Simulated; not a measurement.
# WB7: results and run times by method

WB7 has 8 atoms, and is taken here with a charge of −1 and with spin multiplicity 3, which need not be its ground state. A run at the PBE0-D4/def2-TZVPD level (302 basis functions) finished in 35 s, on 4 threads of an Arm Neoverse V1. Every run below took under a minute.

Neighbour distances: W–B 1.98 to 2.37 Å, B–B 1.54 to 1.89 Å. Single points, computed with an electronic-structure code. Settings: def2-TZVPD (302 functions); unrestricted; no search from other starts; core potential. Each one ran with 4 threads of an Arm Neoverse V1.
- PBE-D4 (started from an earlier run): 21 s; energy −240.72857 hartree
- r²SCAN-D4 (started from an earlier run): 43 s; energy −240.86624 hartree
- PBE0-D4: 35 s; energy −240.68247 hartree

No ratio to PBE-D4 is drawn for r²SCAN-D4 or PBE0-D4, because of different settings or a start from an earlier run. The highest filled level lies above zero in at least one run, where the extra charge is then held only by the finite basis. ⟨S²⟩ of the unrestricted determinant reaches 2.39, against 2.00 for a pure spin state.

The PBE0-D4 run was launched with `dft run in.yaml --threads 4 --pin off --events-out ev --progress --plain --max-ram 4787MiB`.

Times are wall-clock times, each measured once on a shared host, where other jobs can slow it. The times of the program are those of a development build of December 2026. Results belong to these settings; their convergence is not shown here.
